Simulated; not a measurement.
# The cost of calculations on Si2NHF

Si2NHF (SMILES F[Si-2][N+]#[SiH]) has 5 atoms, and is taken here with a charge of −1 and with spin multiplicity 1. A run at the CCSD(T)/def2-SVPD level (99 basis functions) took 6.0 s, on 1 thread of an Intel Xeon 6975P-C (Granite Rapids).

Neighbour distances: Si–F 1.72 Å, Si–N 1.66 to 1.67 Å, Si–H 1.57 Å. Single points, run with an electronic-structure code. Each one ran with 1 thread of an Intel Xeon 6975P-C (Granite Rapids).

| Method | Basis | Energy (hartree) | Correlation energy (hartree) | HOMO–LUMO gap (eV) | Wall time | Notes |
| --- | --- | --- | --- | --- | --- | --- |
| PBE0 | def2-TZVPD (172 functions) | −733.95263 | – | 3.89 | 3.3 s | also forces |
| MP2 | def2-TZVPPD (190 functions) | −733.16606 | −0.68111 | – | 4.8 s | 12 frozen orbitals |
| CCSD(T) | def2-SVPD (99 functions) | −732.70329 | −0.60862 | – | 6.0 s | 12 frozen orbitals |

No ratio to PBE0/def2-TZVPD is drawn for MP2/def2-TZVPPD or CCSD(T)/def2-SVPD, since the runs differ in settings.

The CCSD(T)/def2-SVPD run was launched with `dft run input.yaml --threads 1 --pin off --max-ram 2610MiB --events-out events.jsonl --progress --plain --runs-dir runs`.

Times are wall-clock times, each measured once on a host shared with other jobs, which makes it rough. The times of the program are those of a development build of December 2026. Unless noted, its times include a search for a lower state from other starts. The results hold for the settings shown, and need not be converged.
